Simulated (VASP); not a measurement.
# Timings for InHO2: PBE and r²SCAN

The system is a crystal of composition InHO2. A run at the r²SCAN level (16 atoms, 4×4×4 k mesh) took 6.6 min in VASP, with 1 MPI rank on an Intel Xeon 6975P-C (Granite Rapids). Every run below took under ten minutes.

Cell: 16 atoms, space group P2_13, edges of 5.414 Å, angles of 90°, 9.92 Å³ per atom. Single points with forces, stress and field gradients, computed with VASP 6.6.1. Settings: plane waves to 520 eV with PAW (H, In_d, O); a 4×4×4 k mesh; no spin polarisation. Hardware for each run: 1 MPI rank on an Intel Xeon 6975P-C (Granite Rapids).

| Method | Gap (eV) | Pressure (GPa) | Largest force (eV/Å) | Wall time |
| --- | --- | --- | --- | --- |
| PBE | 1.51 | −0.2 | 0.053 | 3.0 min |
| r²SCAN | 2.08 | −6.2 | 0.269 | 6.6 min |

No cost ratio is given, since the runs differ in settings. The gap is 0.57 eV wider with r²SCAN than with PBE. The time of r²SCAN includes a first step with PBE, which took 93 s.

Each step of the r²SCAN run was launched with `mpirun -np 1 vasp_std > vasp.out`.

Times are wall-clock times, each measured once on a shared host, where other jobs can slow it. Gaps are read on the k mesh, which can miss the band edges. The results hold for the settings shown, and need not be converged.
